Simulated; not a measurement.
# C2H3AlO2: results and run times by method

C2H3AlO2 (SMILES O=[C]1[CH2][Al]1[OH]) has 8 atoms, and is taken here as neutral and with spin multiplicity 1. A run at the CCSD(T)/def2-TZVPP level (208 basis functions) needed 1.7 min, on 2 threads of an Arm Neoverse V1. Every run below took under five minutes.

Neighbour distances include: Al–O 1.68 Å, Al–C 1.96 to 1.98 Å, C–O 1.19 Å, C–C 1.49 Å. Single points, computed with an electronic-structure code. Each one ran with 2 threads of an Arm Neoverse V1.

| Method | Basis | Energy (hartree) | Correlation energy (hartree) | HOMO–LUMO gap (eV) | Dipole (D) | Wall time | Notes |
| --- | --- | --- | --- | --- | --- | --- | --- |
| LDA | def2-TZVPP (208 functions) | −468.16092 | – | 2.66 | – | 1.4 s |  |
| revPBE-D4 | def2-TZVPP (208 functions) | −470.88819 | – | 2.72 | – | 2.6 s |  |
| B97M-V | def2-TZVPP (208 functions) | −470.88686 | – | 3.06 | – | 13 s |  |
| r²SCAN-D4 | def2-TZVPP (208 functions) | −470.84618 | – | 3.04 | 3.12 | 6.5 s | also forces |
| HSE06-D4 | def2-TZVPP (208 functions) | −470.60415 | – | 3.75 | – | 3.7 s |  |
| PBE0-D4 | def2-TZVPP (208 functions) | −470.62090 | – | 4.51 | – | 3.3 s |  |
| r²SCANh-D4 | def2-TZVPP (208 functions) | −470.82695 | – | 3.72 | – | 6.5 s |  |
| B2PLYP | def2-TZVPP (208 functions) | −470.70799 | – | – | – | 6.5 s | 9 frozen orbitals |
| MP2 | def2-QZVPP (388 functions) | −470.14941 | −0.93377 | – | – | 23 s | 9 frozen orbitals |
| RPA@PBE | def2-TZVPP (208 functions) | −470.49246 | −1.35958 | – | – | 9.0 s | 9 frozen orbitals |
| CCSD(T) | def2-TZVPP (208 functions) | −470.11996 | −0.92194 | – | – | 1.7 min | 9 frozen orbitals |

At the same numerical settings on the same kind of machine, B2PLYP/def2-TZVPP took about 4.5 times as long as LDA/def2-TZVPP, RPA@PBE/def2-TZVPP about 6.2 times and CCSD(T)/def2-TZVPP about 70 times. No ratio to LDA/def2-TZVPP is drawn for r²SCAN-D4/def2-TZVPP or MP2/def2-QZVPP, since the runs differ in settings.

The CCSD(T)/def2-TZVPP run was launched with `dft run in.yaml --threads 2 --pin off --events-out ev --progress --plain --max-ram 4352MiB`.

Each time is the wall time of a single run on a host shared with other jobs, which makes it rough. The times of the program are those of a development build of December 2026. Unless noted, its times include a search for a lower state from other starts. The results hold for the settings shown, and need not be converged.
